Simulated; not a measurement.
# GaSiNH2O at 2 levels of theory: results, times and hardware

GaSiNH2O has 6 atoms, and is taken here as neutral and with spin multiplicity 1. A run at the r²SCAN-D4/def2-SVP level (88 basis functions) needed 1.7 s, on 2 threads of an Arm Neoverse V2. Every run below took under ten seconds.

Neighbour distances include: Ga–Si 2.67 Å, Ga–N 2.17 Å, Si–O 1.52 Å, Si–N 2.01 Å. Single points, run with an electronic-structure code. Each run used 2 threads of an Arm Neoverse V2.
- r²SCAN-D4 (def2-SVP, 88 functions; no search from other starts): 1.7 s; energy −2344.99552 hartree, HOMO–LUMO gap 1.89 eV
- HF (STO-3G, 39 functions): 0.66 s; energy −2315.11354 hartree

No ratio is drawn from the two times, since the runs differ in settings.

The r²SCAN-D4/def2-SVP run was launched with `dft run input.yaml --threads 2 --pin off --max-ram 4350MiB --events-out events.jsonl --progress --plain --runs-dir runs`.

Each time is the wall time of a single run on a shared host, where other jobs can slow it. The times of the program are those of a development build of December 2026. Unless noted, its times include a search for a lower state from other starts. The results hold for the settings shown, and need not be converged.
